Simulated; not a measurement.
The cost of calculations on GeSiNH7O

GeSiNH7O (SMILES O[SiH2][NH][GeH3]) has 11 atoms, and is taken here as neutral and with spin multiplicity 1. A run at the CCSD(T)/def2-TZVPP level (250 basis functions) needed 2.9 min, on 4 threads of an Arm Neoverse V2. Every run below took under five minutes.

Neighbour distances include: Ge–N 1.84 Å, Si–O 1.65 Å, Si–N 1.71 Å, Ge–H 1.53 to 1.54 Å. Single points, computed with an electronic-structure code. Each one ran with 4 threads of an Arm Neoverse V2.

Method     Basis                       Energy (hartree)  Correlation energy (hartree)  HOMO–LUMO gap (eV)  Dipole (D)  Wall time  Notes
PBE-D4     def2-TZVPP (250 functions)  −2500.20867       –                             5.56                2.10        2.2 s      also forces
r²SCAN-D4  def2-TZVPP (250 functions)  −2500.72657       –                             6.27                2.15        4.8 s      also forces
B3LYP-D4   def2-TZVPP (250 functions)  −2500.91759       –                             7.25                2.15        4.6 s      also forces
PBE0-D4    def2-TZVPP (250 functions)  −2500.30143       –                             7.76                –           3.0 s
ωB97X-V    def2-TZVPP (250 functions)  −2500.55229       –                             12.11               –           7.5 s
B2PLYP     def2-TZVPP (250 functions)  −2500.24703       –                             –                   –           5.5 s      16 frozen orbitals
MP2        def2-QZVPP (483 functions)  −2499.05673       −1.15081                      –                   –           19 s       16 frozen orbitals
CCSD(T)    def2-TZVPP (250 functions)  −2498.75458       −0.90731                      –                   –           2.9 min    16 frozen orbitals

At the same numerical settings on the same kind of machine, r²SCAN-D4/def2-TZVPP took about 2.1 times as long as PBE-D4/def2-TZVPP, and B3LYP-D4/def2-TZVPP about 2.0 times. No ratio to PBE-D4/def2-TZVPP is drawn for the other higher levels, since the runs differ in settings.

The CCSD(T)/def2-TZVPP run was launched with:
    dft run in.yaml --threads 4 --pin off --events-out ev --progress --plain --max-ram 10444MiB

Times are wall-clock times, each measured once on a host shared with other jobs, which makes it rough. The program was a development build of December 2026, and later builds may differ in speed. Unless noted, its times include a search for a lower state from other starts. Results belong to these settings; their convergence is not shown here.
